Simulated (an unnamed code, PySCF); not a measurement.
# How long does CCSD(T) take for C4H9BN2?

C4H9BN2 (SMILES C=CN1BNCC1) has 16 atoms, and is taken here as neutral and with spin multiplicity 1. A run at the CCSD(T)/def2-SVP level (143 basis functions) finished in 29 s in the unnamed code, on 4 threads of an Arm Neoverse V1.

Neighbour distances include: C–N 1.37 to 1.45 Å, C–C 1.34 to 1.54 Å, B–N 1.40 to 1.43 Å, N–H 1.01 Å. Single points, run with the unnamed code. Hardware for each run: 4 threads of an Arm Neoverse V1.
- MP2 (def2-TZVPP, 343 functions; 7 frozen orbitals): 9.0 s; energy −291.62227 hartree, correlation energy −1.16986 hartree
- CCSD(T) (def2-SVP, 143 functions; 7 frozen orbitals): 29 s; energy −291.18713 hartree, correlation energy −1.05478 hartree

No ratio is drawn from the two times, since the runs differ in settings.

Neighbour distances include: C–N 1.37 to 1.45 Å, C–C 1.34 to 1.54 Å, B–N 1.40 to 1.43 Å, N–H 1.01 Å. NMR calculation, computed with PySCF 2.14.0 (with in-house routines). Settings: pcSseg-1 (164 functions); density fitting; CAM-B3LYP. Result: mean C shielding 99.5 ppm, mean H shielding 27.46 ppm, HOMO–LUMO gap 8.80 eV.

Another geometry was used too. Neighbour distances include: C–N 1.38 to 1.46 Å, C–C 1.33 to 1.54 Å, B–N 1.40 to 1.42 Å, N–H 1.00 Å. Single point, run with the unnamed code. Settings: def2-SVP (143 functions); no search from other starts. r²SCAN-D4 took 1.9 s on 4 threads of an Arm Neoverse V1. Result: energy −291.84723 hartree.

The CCSD(T)/def2-SVP run was launched with `dft run input.yaml --threads 4 --pin off --max-ram 7830MiB --events-out events.jsonl --progress --plain --runs-dir runs`.

Each time is the wall time of a single run on a shared host, where other jobs can slow it. The unnamed code was a development build of December 2026, and later builds may differ in speed. Unless noted, its times include a search for a lower state from other starts. Results belong to these settings; their convergence is not shown here.
